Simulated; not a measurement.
# Timings for W23H2S48: PBE, HSE06 and more

The system is a supercell of composition W23H2S48. A run at the HSE06 level (73 atoms, 1×1×1 shifted k mesh) took 95 s, on one NVIDIA H100 GPU and 4 threads of an AMD EPYC 7R13 (Zen 3), building on an earlier run. Every run below took under five minutes.

Cell: 73 atoms, edges of 10.833, 10.833 and 12.165 Å, angles of 90°, 90° and 120°, 16.93 Å³ per atom. Single points with forces, run with an electronic-structure code. Settings: spin-polarised; total moment held. Each run used one NVIDIA H100 GPU and 4 threads of an AMD EPYC 7R13 (Zen 3).

| Method | Basis | k mesh | Gap (eV) | Largest force (eV/Å) | Net moment (μB) | Wall time | Notes |
| --- | --- | --- | --- | --- | --- | --- | --- |
| PBE | PAW (an earlier set), 420 eV | 2×2×2 shifted | 0.09 | 0.140 | 2.00 | 27 s | started from an earlier run; also populations, field gradients and analysis of states |
| r²SCAN | PAW (an earlier set), 500 eV | 2×2×2 shifted | 0.17 | 0.359 | 2.00 | 30 s |  |
| HSE06 | PAW (an earlier set), 420 eV | 1×1×1 shifted | – | 0.582 | – | 95 s | started from an earlier run; also populations, field gradients and analysis of states |

No ratio to PBE is drawn for r²SCAN or HSE06, since the runs differ in settings. At one k point in this cell, the results of HSE06 may be off.

Times are wall-clock times, each measured once on a shared host, where other jobs can slow it. Other jobs may have used the GPU too. The program was a development build of December 2026, and later builds may differ in speed. With spin, its times can include a search for a lower state. Gaps lie between the cell's highest filled and lowest empty level on the k mesh. Results belong to these settings; their convergence is not shown here.
